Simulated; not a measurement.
# AlBSiH6O at 2 levels of theory: results, times and hardware

AlBSiH6O has 10 atoms, and is taken here with a charge of +1 and with spin multiplicity 2. A run at the ωB97X/def2-TZVPP level (230 basis functions) finished in 48 s, on 2 threads of an Intel Xeon 6975P-C (Granite Rapids).

Neighbour distances include: Si–O 1.66 Å, Al–B 2.15 Å, B–O 1.36 Å, Si–H 1.48 to 1.49 Å. Single points, run with an electronic-structure code. Settings: unrestricted. Each one ran with 2 threads of an Intel Xeon 6975P-C (Granite Rapids).
- SVWN5 (pcseg-2, 212 functions; also forces): 2.9 s; energy −632.29593 hartree
- ωB97X (def2-TZVPP, 230 functions): 48 s; energy −635.32097 hartree

No ratio is drawn from the two times, since the runs differ in settings.

The ωB97X/def2-TZVPP run was launched with `dft run in.yaml --threads 2 --pin off --events-out ev --progress --plain --max-ram 4352MiB`.

Times are wall-clock times, each measured once on a host shared with other jobs, which makes it rough. The times of the program are those of a development build of December 2026. Unless noted, its times include a search for a lower state from other starts. Results belong to these settings; their convergence is not shown here.
